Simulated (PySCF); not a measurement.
# Timings for C2H11Ge2NOSi: PBE0 and B3LYP

C2H11Ge2NOSi (SMILES CC(=O)N[SiH2][GeH2][GeH3]) has 18 atoms, and is taken here as neutral and with spin multiplicity 1. An NMR calculation at the B3LYP/pcSseg-1 level (229 basis functions) took 2.0 min in PySCF, on 1 thread of an Intel Xeon at 2.5 GHz. Every run below took under five minutes.

Neighbour distances include: Ge–Ge 2.43 Å, Ge–Si 2.38 Å, Si–N 1.78 Å, C–O 1.22 Å. NMR calculations, run with PySCF 2.14.0 (with in-house routines). Settings: pcSseg-1 (229 functions); density fitting. Each one ran with 1 thread of an Intel Xeon at 2.5 GHz.

| Method | Mean C shielding (ppm) | Mean H shielding (ppm) | HOMO–LUMO gap (eV) | Wall time | Notes |
| --- | --- | --- | --- | --- | --- |
| B3LYP | 77.0 | 28.00 | 6.86 | 2.0 min |  |
| PBE0 | 81.2 | 27.78 | 7.31 | 2.2 min | continuum solvent, chloroform |

No cost ratio is given, since the runs differ in settings.

Times are wall-clock times, each measured once on a host shared with other jobs, which makes it rough. The results hold for the settings shown, and need not be converged.
